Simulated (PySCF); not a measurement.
# CNTh at 4 levels of theory: results, times and hardware

CNTh has 3 atoms, and is taken here with a charge of +3 and with spin multiplicity 1. A run at the B3LYP level (115 basis functions) needed 6.2 s in PySCF, on 2 threads of an Arm Neoverse V1, building on an earlier run. Every run below took under ten seconds.

Neighbour distances: Th–N 3.40 Å, Th–C 2.19 Å, C–N 1.21 Å. Single points with forces, computed with PySCF 2.14.0. Settings: Th Stuttgart RSC 1997 with ECP60, C def2-SVP, N def2-SVP (115 functions); density fitting; started from an earlier run. Hardware for each run: 2 threads of an Arm Neoverse V1.
- BLYP: 8.1 s; energy −498.85403 hartree, HOMO–LUMO gap 1.07 eV
- B3LYP: 6.2 s; energy −498.98063 hartree, HOMO–LUMO gap 3.57 eV
- PBE0: 7.2 s; energy −498.77180 hartree, HOMO–LUMO gap 4.21 eV
- TPSSh: 8.1 s; energy −498.77761 hartree, HOMO–LUMO gap 2.57 eV

No ratio to BLYP is drawn for B3LYP, PBE0 or TPSSh, because of a start from an earlier run.

The B3LYP run was launched with `OMP_NUM_THREADS=2 python run.py`.

Times are wall-clock times, each measured once on a shared host, where other jobs can slow it. The results hold for the settings shown, and need not be converged.
